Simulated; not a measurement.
# How long does CCSD(T) take for C5H3BFN?

C5H3BFN (SMILES N#CC1=CC=CB1F) has 11 atoms, and is taken here as neutral and with spin multiplicity 1. A run at the CCSD(T)/def2-SVP level (127 basis functions) took 40 s, on 2 threads of an Arm Neoverse V2. Every run below took under a minute.

Neighbour distances include: B–F 1.31 Å, C–N 1.16 Å, C–C 1.35 to 1.50 Å, B–C 1.58 to 1.60 Å. Single points, computed with an electronic-structure code. Each run used 2 threads of an Arm Neoverse V2.
- MP2 (def2-TZVPP, 290 functions; 8 frozen orbitals): 15 s; energy −371.09889 hartree, correlation energy −1.28030 hartree
- CCSD(T) (def2-SVP, 127 functions; 8 frozen orbitals): 40 s; energy −370.51166 hartree, correlation energy −1.11999 hartree

No ratio is drawn from the two times, since the runs differ in settings.

Another geometry was used too. Neighbour distances include: B–F 1.30 Å, C–N 1.15 Å, C–C 1.34 to 1.47 Å, B–C 1.58 to 1.60 Å. Single point, run with an electronic-structure code. Settings: def2-SVP (127 functions); no search from other starts. r²SCAN-D4 took 3.3 s on 2 threads of an Arm Neoverse V2. Result: energy −371.29774 hartree, HOMO–LUMO gap 2.13 eV.

The CCSD(T)/def2-SVP run was launched with `dft run input.yaml --threads 2 --pin off --max-ram 5220MiB --events-out events.jsonl --progress --plain --runs-dir runs`.

Each time is the wall time of a single run on a host shared with other jobs, which makes it rough. The program was a development build of December 2026, and later builds may differ in speed. Unless noted, its times include a search for a lower state from other starts. Results belong to these settings; their convergence is not shown here.
